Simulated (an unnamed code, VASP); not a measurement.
What PBE cost for Pd3Ag

The system is a crystal of composition Pd3Ag.

Cell: 4 atoms, space group Pm-3m, edges of 3.988 Å, angles of 90°, 15.86 Å³ per atom. Single points with forces and stress, computed with the unnamed code. Settings: plane waves to 420 eV with PAW; no spin polarisation.

Method  k mesh    Gap (eV)  Pressure (GPa)  Wall time  Hardware                   Notes
PBE     4×4×4     none      0.9             1.6 s      1 thread, Arm Neoverse V1
PBEsol  12×12×12  none      −8.6            39 s       1 thread, Arm Neoverse V2  also bands on a path, DOS, Bader charges, populations and fields on a grid

No cost ratio is given, since the runs differ in hardware and settings.

Another cell: 4 atoms, space group Pm-3m, edges of 3.883 Å, angles of 90°, 14.64 Å³ per atom. Single point with fields on a grid, run with VASP 6.6.1. Settings: plane waves to 520 eV with PAW (Ag, Pd); a 9×9×9 k mesh; no spin polarisation; r²SCAN. Result: no gap, pressure 10.6 GPa.

Each step of the r²SCAN run was launched with:
    mpirun -np 1 vasp_std > vasp.out

Each time is the wall time of a single run on a shared host, where other jobs can slow it. The unnamed code was a development build of December 2026, and later builds may differ in speed. The results hold for the settings shown, and need not be converged.
